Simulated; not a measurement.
# CH4AlF2N: results and run times by method

CH4AlF2N (SMILES N[CH2][Al]([F])[F]) has 9 atoms, and is taken here as neutral and with spin multiplicity 1. A run at the r²SCAN-D4/def2-SVP level (94 basis functions) took 5.4 s, on 1 thread of an AMD EPYC (Zen 3). Every run below took under ten seconds.

Neighbour distances include: Al–F 1.65 to 1.66 Å, Al–C 2.04 Å, C–N 1.45 Å, N–H 1.01 Å. Single points, computed with an electronic-structure code. Hardware for each run: 1 thread of an AMD EPYC (Zen 3).
- r²SCAN-D4 (def2-SVP, 94 functions; no search from other starts): 5.4 s; energy −537.04475 hartree, HOMO–LUMO gap 4.22 eV
- HF (STO-3G, 33 functions): 0.57 s; energy −528.63246 hartree

No cost ratio is given, since the runs differ in settings.

The r²SCAN-D4/def2-SVP run was launched with `dft run input.yaml --threads 1 --pin off --max-ram 2610MiB --events-out events.jsonl --progress --plain --runs-dir runs`.

Each time is the wall time of a single run on a host shared with other jobs, which makes it rough. The program was a development build of December 2026, and later builds may differ in speed. Unless noted, its times include a search for a lower state from other starts. Results belong to these settings; their convergence is not shown here.
